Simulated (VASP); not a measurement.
# DyO: results and run times by method

The system is a crystal of composition DyO. A run at the r²SCAN+U level (2 atoms, 6×6×6 k mesh) needed 4.0 min in VASP, with 1 MPI rank on an Intel Xeon. Every run below took under ten minutes.

Cell: 2 atoms, space group F-43m, edges of 3.572 Å, angles of 60°, 16.12 Å³ per atom. Single points with populations, run with VASP 6.6.1. Settings: spin-polarised.

| Method | Basis | k mesh | Gap (eV) | Pressure (GPa) | Net moment (μB) | Wall time | Hardware | Notes |
| --- | --- | --- | --- | --- | --- | --- | --- | --- |
| LDA+U | PAW (Dy, O), 600 eV | 6×6×6 | – | 8.2 | 4.00 | 32 s | 1 MPI rank, Intel Xeon | U = 3 eV on Dy; total moment held |
| PBE | PAW (Dy, O), 600 eV | 9×9×9 | none | 16.9 | 4.04 | 7.2 min | 1 MPI rank, Intel Xeon Platinum 8481C (Sapphire Rapids) |  |
| r²SCAN+U | PAW (Dy, O), 800 eV | 6×6×6 | – | 22.1 | 3.00 | 4.0 min | 1 MPI rank, Intel Xeon | U = 2 eV on Dy; total moment held; also fields on a grid |

No ratio to PBE is drawn for r²SCAN+U, since the runs differ in hardware and settings. The time of r²SCAN+U includes a first step with PBE, which took 2.4 min.

Each step of the r²SCAN+U run was launched with `mpirun -np 1 vasp_std > vasp.out`.

Each time is the wall time of a single run on a shared host, where other jobs can slow it. Some runs may not have reached the lowest state. Results belong to these settings; their convergence is not shown here.
